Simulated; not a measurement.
# YRh2Ga at 2 levels of theory: results, times and hardware

The system is a crystal of composition YRh2Ga. A relaxation of cell and atoms at the r²SCAN level (4 atoms, 12×12×12 k mesh) took 2.0 min, on 1 thread of an Arm Neoverse V1. Every run below took under five minutes.

Starting cell: 4 atoms, space group Fm-3m, edges of 4.570 Å, angles of 60°, 16.87 Å³ per atom. Relaxations of cell and atoms, run with an electronic-structure code. Settings: a 12×12×12 k mesh; no spin polarisation.
- PBE (plane waves to 420 eV with PAW): 30 s on 1 thread of an Arm Neoverse V2; relaxed volume 16.85 Å³/atom, no gap
- r²SCAN (plane waves to 500 eV with PAW): 2.0 min on 1 thread of an Arm Neoverse V1; relaxed volume 16.46 Å³/atom, no gap

No ratio is drawn from the two times, since the runs differ in hardware and settings.

The r²SCAN run was launched with `dft run input.yaml --threads 1 --pin off --max-ram 2560MiB --backend cpu --events-out ev --progress --plain --runs-dir out`.

Times are wall-clock times, each measured once on a shared host, where other jobs can slow it. The times of the program are those of a development build of December 2026. The results hold for the settings shown, and need not be converged.
